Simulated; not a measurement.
# How long does RPA@PBE take for MnN2H4?

MnN2H4 has 7 atoms, and is taken here as neutral and with spin multiplicity 2. A run at the RPA@PBE/def2-TZVP level (131 basis functions) took 21 s, on 4 threads of an AMD EPYC 7571, building on an earlier run. Every run below took under five minutes.

Neighbour distances: Mn–N 1.85 Å, N–H 1.01 Å. Single points, computed with an electronic-structure code. Settings: def2-TZVP (131 functions); unrestricted; no search from other starts; started from an earlier run. Each run used 4 threads of an AMD EPYC 7571.

| Method | Energy (hartree) | Correlation energy (hartree) | Wall time | Notes |
| --- | --- | --- | --- | --- |
| PBE-D4 | −1262.56452 | – | 12 s |  |
| revPBE-D4 | −1262.80619 | – | 12 s |  |
| r²SCAN-D4 | −1262.84301 | – | 41 s |  |
| HF | −1260.98944 | – | 15 s |  |
| HSE06-D4 | −1262.55235 | – | 19 s |  |
| PBE0-D4 | −1262.56551 | – | 29 s |  |
| ωB97M-V | −1262.78519 | – | 68 s |  |
| RPA@PBE | −1262.24671 | −1.40713 | 21 s | 7 frozen orbitals |

No ratio to PBE-D4 is drawn for the higher levels, because of a start from an earlier run. ⟨S²⟩ of the unrestricted determinant reaches 2.77, against 0.75 for a pure spin state.

The RPA@PBE run was launched with `dft run in.yaml --threads 4 --pin off --events-out ev --progress --plain --max-ram 3916MiB`.

Each time is the wall time of a single run on a host shared with other jobs, which makes it rough. The program was a development build of December 2026, and later builds may differ in speed. The results hold for the settings shown, and need not be converged.
